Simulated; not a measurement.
# C2H5GaSi at 3 levels of theory: results, times and hardware

C2H5GaSi has 9 atoms, and is taken here as neutral and with spin multiplicity 1. A run at the CCSD(T)/def2-SVP level (103 basis functions) took 6.9 s, on 2 threads of an Arm Neoverse V2. Every run below took under ten seconds.

Neighbour distances include: Ga–C 2.08 Å, Si–C 1.87 Å, C–C 1.35 Å, Si–H 1.49 to 1.50 Å. Single points, computed with an electronic-structure code. Hardware for each run: 2 threads of an Arm Neoverse V2.

| Method | Basis | Energy (hartree) | Correlation energy (hartree) | Wall time | Notes |
| --- | --- | --- | --- | --- | --- |
| MP2 | def2-TZVPP (222 functions) | −2291.46905 | −0.64811 | 5.4 s | 16 frozen orbitals |
| CCSD(T) | def2-SVP (103 functions) | −2291.00018 | −0.61757 | 6.9 s | 16 frozen orbitals |

No cost ratio is given, since the runs differ in settings.

Another geometry was used too. Neighbour distances include: Ga–C 2.14 Å, Si–C 1.88 Å, C–C 1.35 Å, Si–H 1.47 to 1.48 Å. Single point, run with an electronic-structure code. Settings: def2-SVP (103 functions); no search from other starts. r²SCAN-D4 took 1.6 s on 2 threads of an Arm Neoverse V2. Result: energy −2293.02112 hartree.

The CCSD(T)/def2-SVP run was launched with `dft run input.yaml --threads 2 --pin off --max-ram 4350MiB --events-out events.jsonl --progress --plain --runs-dir runs`.

Times are wall-clock times, each measured once on a host shared with other jobs, which makes it rough. The program was a development build of December 2026, and later builds may differ in speed. Unless noted, its times include a search for a lower state from other starts. The results hold for the settings shown, and need not be converged.
